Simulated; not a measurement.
# GeSiH4OBrF: results and run times by method

GeSiH4OBrF (SMILES [F][GeH]([Br])[O][SiH3]) has 9 atoms, and is taken here as neutral and with spin multiplicity 1. A run at the r²SCAN-D4/def2-SVP level (130 basis functions) took 1.7 s, on 2 threads of an Intel Xeon 6975P-C (Granite Rapids). Every run below took under ten seconds.

Neighbour distances include: Ge–Br 2.25 Å, Ge–F 1.74 Å, Ge–O 1.70 Å, Si–O 1.65 Å. Single points, computed with an electronic-structure code. Hardware for each run: 2 threads of an Intel Xeon 6975P-C (Granite Rapids).

| Method | Basis | Energy (hartree) | HOMO–LUMO gap (eV) | Wall time | Notes |
| --- | --- | --- | --- | --- | --- |
| r²SCAN-D4 | def2-SVP (130 functions) | −5117.33474 | 6.71 | 1.7 s | no search from other starts |
| HF | STO-3G (59 functions) | −5056.34644 | – | 0.44 s |  |

No ratio is drawn from the two times, since the runs differ in settings.

The r²SCAN-D4/def2-SVP run was launched with `dft run input.yaml --threads 2 --pin off --max-ram 4350MiB --events-out events.jsonl --progress --plain --runs-dir runs`.

Times are wall-clock times, each measured once on a shared host, where other jobs can slow it. The times of the program are those of a development build of December 2026. Unless noted, its times include a search for a lower state from other starts. The results hold for the settings shown, and need not be converged.
